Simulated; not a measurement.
# C9H22Ge at 11 levels of theory: results, times and hardware

C9H22Ge (SMILES C[CH](C)[GeH]([CH](C)C)[CH](C)C) has 32 atoms, and is taken here as neutral and with spin multiplicity 1. A run at the CCSD(T)/def2-TZVPP level (635 basis functions) finished in 1.7 min, on one NVIDIA H100 GPU and 11 threads of an AMD EPYC 7R13 (Zen 3).

Neighbour distances: Ge–C 1.98 Å, C–C 1.52 Å, Ge–H 1.55 Å, C–H 1.09 to 1.10 Å. Single points, computed with an electronic-structure code. Hardware for each run: one NVIDIA H100 GPU and 11 threads of an AMD EPYC 7R13 (Zen 3).

| Method | Basis | Energy (hartree) | Correlation energy (hartree) | HOMO–LUMO gap (eV) | Dipole (D) | Wall time | Notes |
| --- | --- | --- | --- | --- | --- | --- | --- |
| LDA | def2-TZVPP (635 functions) | −2426.78287 | – | 6.02 | – | 2.2 s |  |
| BLYP-D4 | def2-TZVPP (635 functions) | −2433.22794 | – | 6.11 | – | 2.3 s |  |
| B97M-V | def2-TZVPP (635 functions) | −2432.98176 | – | 6.56 | – | 3.3 s |  |
| r²SCAN-D4 | def2-TZVPP (635 functions) | −2433.12348 | – | 6.96 | 0.61 | 2.9 s | also forces |
| HSE06-D4 | def2-TZVPP (635 functions) | −2432.64496 | – | 7.39 | – | 2.8 s |  |
| PBE0-D4 | def2-TZVPP (635 functions) | −2432.66980 | – | 8.15 | – | 2.6 s |  |
| r²SCAN0-D4 | def2-TZVPP (635 functions) | −2433.08360 | – | 8.66 | – | 2.5 s |  |
| B2PLYP | def2-TZVPP (635 functions) | −2432.62871 | – | – | – | 3.6 s | 18 frozen orbitals |
| MP2 | def2-QZVPP (1262 functions) | −2431.41066 | −2.23493 | – | – | 9.5 s | 18 frozen orbitals |
| RPA@PBE | def2-TZVPP (635 functions) | −2432.13353 | −3.12682 | – | – | 4.2 s | 18 frozen orbitals |
| CCSD(T) | def2-TZVPP (635 functions) | −2431.17341 | −2.05526 | – | – | 1.7 min | 18 frozen orbitals |

No ratio to LDA/def2-TZVPP is drawn for the higher levels, because of different settings or a GPU on a shared host.

The CCSD(T)/def2-TZVPP run was launched with `dft run in.yaml --threads 11 --pin off --events-out ev --progress --plain --max-ram 110592MiB --backend cuda --devices 0, --max-vram 75GiB`.

Each time is the wall time of a single run on a shared host, where other jobs can slow it. The program was a development build of December 2026, and later builds may differ in speed. Unless noted, its times include a search for a lower state from other starts. The results hold for the settings shown, and need not be converged.
